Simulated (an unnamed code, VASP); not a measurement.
# The cost of calculations on LiH8O4Cl

The system is a disordered cell of composition LiH8O4Cl. A relaxation of the atoms at the r²SCAN-D3(BJ) level (14 atoms, 1×1×1 k mesh) took 99 s in the unnamed code, on 1 thread of an Intel Xeon at 2.7 GHz.

Starting cell: 14 atoms, edges of 5.285 Å, angles of 90°, 10.54 Å³ per atom. Relaxation of the atoms, run with the unnamed code. Further output: fields on a grid. Settings: plane waves to 500 eV with PAW; a 1×1×1 k mesh; no spin polarisation. r²SCAN-D3(BJ) took 99 s on 1 thread of an Intel Xeon at 2.7 GHz. Result: gap 5.47 eV.

Another structure of this composition: 14 atoms, edges of 5.474 Å, angles of 90°, 11.71 Å³ per atom. Single point with forces and stress, run with VASP 6.6.1. Settings: plane waves to 520 eV with PAW (Cl, H, Li_sv, O); a 1×1×1 k mesh; no spin polarisation; PBE-D3(BJ). Result: largest force 0.268 eV/Å.

The r²SCAN-D3(BJ) run was launched with `dft run input.yaml --threads 1 --pin off --max-ram 3072MiB --backend cpu --events-out ev --progress --plain --runs-dir out`.

Times are wall-clock times, each measured once on a shared host, where other jobs can slow it. The unnamed code was a development build of December 2026, and later builds may differ in speed. Gaps lie between the cell's highest filled and lowest empty level on the k mesh. The 1×1×1 mesh is coarse, and a denser one would cost more. Results belong to these settings; their convergence is not shown here.
